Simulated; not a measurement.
The cost of calculations on Ba8Ti8O23Br

The system is a supercell of composition Ba8Ti8O23Br with a charge of +1 per cell. A run at the HSE06 level (40 atoms, 1×1×1 shifted k mesh) finished in 88 s, on 7 threads of an Arm Neoverse V2.

Cell: 40 atoms, edges of 7.940 Å, angles of 90°, 12.52 Å³ per atom. Single point with forces, populations and analysis of states, run with an electronic-structure code. Settings: plane waves to 420 eV with PAW; a 1×1×1 shifted k mesh; no spin polarisation; symmetry off. HSE06 took 88 s on 7 threads of an Arm Neoverse V2. Result: gap 4.22 eV, largest force 0.292 eV/Å.

Starting cell: 40 atoms, edges of 7.940 Å, angles of 90°, 12.52 Å³ per atom. Its atoms' positions may differ from those above. Relaxation of the atoms, run with an electronic-structure code. Further output: populations. Settings: plane waves to 420 eV with PAW; a 1×1×1 shifted k mesh; no spin polarisation; symmetry off. PBEsol took 31 s on 7 threads of an Arm Neoverse V2. Result: gap 2.70 eV.

The HSE06 run was launched with:
    dft run in.yaml --threads 7 --pin off --max-ram 13300MiB --runs-dir r --events-out ev --progress --plain

Each time is the wall time of a single run on a shared host, where other jobs can slow it. The times of the program are those of a development build of December 2026. Gaps lie between the cell's highest filled and lowest empty level on the k mesh. The 1×1×1 mesh is coarse, and a denser one would cost more. Results belong to these settings; their convergence is not shown here.
